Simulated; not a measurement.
CH8ClSi3: results and run times by method

CH8ClSi3 (SMILES [SiH3]C([SiH3])[SiH+]Cl) has 13 atoms, and is taken here with a charge of +1 and with spin multiplicity 1. A run at the r²SCAN-D4/def2-SVP level (126 basis functions) took 1.5 s, on 2 threads of an Intel Xeon 6975P-C (Granite Rapids). Every run below took under ten seconds.

Neighbour distances: Si–Cl 1.96 Å, Si–C 1.84 to 1.98 Å, Si–H 1.45 to 1.46 Å, C–H 1.09 Å. Single points, computed with an electronic-structure code. Each one ran with 2 threads of an Intel Xeon 6975P-C (Granite Rapids).

Method     Basis                     Energy (hartree)  HOMO–LUMO gap (eV)  Wall time  Notes
r²SCAN-D4  def2-SVP (126 functions)  −1370.75808       3.88                1.5 s      no search from other starts
HF         STO-3G (49 functions)     −1353.31550       –                   0.20 s

No ratio is drawn from the two times, since the runs differ in settings.

The r²SCAN-D4/def2-SVP run was launched with:
    dft run input.yaml --threads 2 --pin off --max-ram 4350MiB --events-out events.jsonl --progress --plain --runs-dir runs

Times are wall-clock times, each measured once on a host shared with other jobs, which makes it rough. The times of the program are those of a development build of December 2026. Unless noted, its times include a search for a lower state from other starts. The results hold for the settings shown, and need not be converged.
